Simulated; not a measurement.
# C2H4BeGe at 2 levels of theory: results, times and hardware

C2H4BeGe has 8 atoms, and is taken here as neutral and with spin multiplicity 1. A run at the r²SCAN-D4/def2-SVP level (89 basis functions) needed 2.4 s, on 2 threads of an Intel Xeon at 2.5 GHz (Skylake/Cascade Lake).

Neighbour distances include: Ge–C 1.93 to 1.97 Å, Be–Ge 2.39 Å, C–C 1.34 Å, Be–C 2.03 Å. Single points, run with an electronic-structure code. Hardware for each run: 2 threads of an Intel Xeon at 2.5 GHz (Skylake/Cascade Lake).

| Method | Basis | Energy (hartree) | HOMO–LUMO gap (eV) | Wall time | Notes |
| --- | --- | --- | --- | --- | --- |
| r²SCAN-D4 | def2-SVP (89 functions) | −2169.85258 | 2.88 | 2.4 s | no search from other starts |
| HF | STO-3G (37 functions) | −2143.20030 | – | 0.45 s |  |

No cost ratio is given, since the runs differ in settings.

The r²SCAN-D4/def2-SVP run was launched with `dft run input.yaml --threads 2 --pin off --max-ram 4350MiB --events-out events.jsonl --progress --plain --runs-dir runs`.

Times are wall-clock times, each measured once on a shared host, where other jobs can slow it. The times of the program are those of a development build of December 2026. Unless noted, its times include a search for a lower state from other starts. Results belong to these settings; their convergence is not shown here.
